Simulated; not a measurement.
AgTe2: results and run times by method

AgTe2 has 3 atoms, and is taken here as neutral and with spin multiplicity 4, which need not be its ground state. A run at the CCSD(T)/def2-SVP level (83 basis functions) finished in 11 s, on 4 threads of an Arm Neoverse V2, building on an earlier run.

Neighbour distances: Te–Te 2.56 Å, Ag–Te 3.08 Å. Single points, computed with an electronic-structure code. Settings: unrestricted; no search from other starts; core potential; started from an earlier run. Each one ran with 4 threads of an Arm Neoverse V2.

Method        Basis                      Energy (hartree)  Correlation energy (hartree)  Wall time  Notes
PBE-D4        def2-TZVP (140 functions)  −683.07279        –                             2.0 s
r²SCAN-D4     def2-TZVP (140 functions)  −683.32409        –                             4.9 s
HF            def2-TZVP (140 functions)  −680.14719        –                             7.5 s
CAM-B3LYP-D4  def2-TZVP (140 functions)  −683.01191        –                             3.5 s
PBE0-D4       def2-TZVP (140 functions)  −683.08048        –                             3.2 s
r²SCANh-D4    def2-TZVP (140 functions)  −683.28368        –                             6.0 s
MP2           def2-TZVP (140 functions)  −681.52000        −1.37281                      8.5 s      8 frozen orbitals
RPA@PBE       def2-TZVP (140 functions)  −681.84278        −1.74924                      5.0 s      8 frozen orbitals
CCSD(T)       def2-SVP (83 functions)    −680.66704        −0.57594                      11 s       8 frozen orbitals

No ratio to PBE-D4/def2-TZVP is drawn for the higher levels, because of different settings or a start from an earlier run.

The CCSD(T)/def2-SVP run was launched with:
    dft run in.yaml --threads 4 --pin off --events-out ev --progress --plain --max-ram 3916MiB

Each time is the wall time of a single run on a host shared with other jobs, which makes it rough. The program was a development build of December 2026, and later builds may differ in speed. The results hold for the settings shown, and need not be converged.
